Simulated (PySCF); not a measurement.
# What HF and B3LYP cost for NdNH6O3

NdNH6O3 has 11 atoms, and is taken here with a charge of −1 and with spin multiplicity 1. A run at the B3LYP level (117 basis functions) took 6.5 s in PySCF, on 2 threads of an Arm Neoverse V2, building on an earlier run. Every run below took under ten seconds.

Neighbour distances: Nd–O 2.33 Å, Nd–N 2.81 Å, O–H 0.96 Å, N–H 1.02 Å. Single points with forces, run with PySCF 2.14.0. Settings: Nd lcecp-0-SVP with ECP50, O def2-SVP, H def2-SVP, N def2-SVP (117 functions); density fitting; 4 f electrons in the core, outside the multiplicity; started from an earlier run. Each run used 2 threads of an Arm Neoverse V2.

| Method | Energy (hartree) | HOMO–LUMO gap (eV) | Wall time |
| --- | --- | --- | --- |
| HF | −309.82944 | 10.04 | 3.1 s |
| B3LYP | −311.75991 | 3.93 | 6.5 s |

No ratio is drawn from the two times, because of a start from an earlier run.

The B3LYP run was launched with `OMP_NUM_THREADS=2 python run.py`.

Times are wall-clock times, each measured once on a host shared with other jobs, which makes it rough. Results belong to these settings; their convergence is not shown here.
